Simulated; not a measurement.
# The cost of calculations on LaSb2

The system is a crystal of composition LaSb2. A relaxation of cell and atoms at the r²SCAN level (12 atoms, 8×8×2 k mesh) finished in 4.6 min, on 8 threads of an Intel Xeon at 2.5 GHz (Skylake/Cascade Lake).

Starting cell: 12 atoms, space group Cmce, edges of 4.452, 4.452 and 18.865 Å, angles of 90°, 90° and 88.7°, 31.15 Å³ per atom. Relaxations of cell and atoms, run with an electronic-structure code. Settings: no spin polarisation.
- PBE (plane waves to 420 eV with PAW; 8×8×2 mesh): 11 min on 1 thread of an Intel Xeon at 2.7 GHz; relaxed volume 31.10 Å³/atom, no gap
- PBEsol (plane waves to 420 eV with PAW; 12×12×4 mesh): 7.6 min on 8 threads of an AMD EPYC (Zen 3); relaxed volume 29.54 Å³/atom, no gap
- r²SCAN (plane waves to 500 eV with PAW; 8×8×2 mesh; also fields on a grid): 4.6 min on 8 threads of an Intel Xeon at 2.5 GHz (Skylake/Cascade Lake); relaxed volume 31.19 Å³/atom, no gap

No ratio to PBE is drawn for r²SCAN, since the runs differ in hardware and settings.

The r²SCAN run was launched with `dft run input.yaml --threads 8 --pin off --max-ram 20480MiB --backend cpu --events-out ev --progress --plain --runs-dir out`.

Each time is the wall time of a single run on a shared host, where other jobs can slow it. The program was a development build of December 2026, and later builds may differ in speed. Results belong to these settings; their convergence is not shown here.
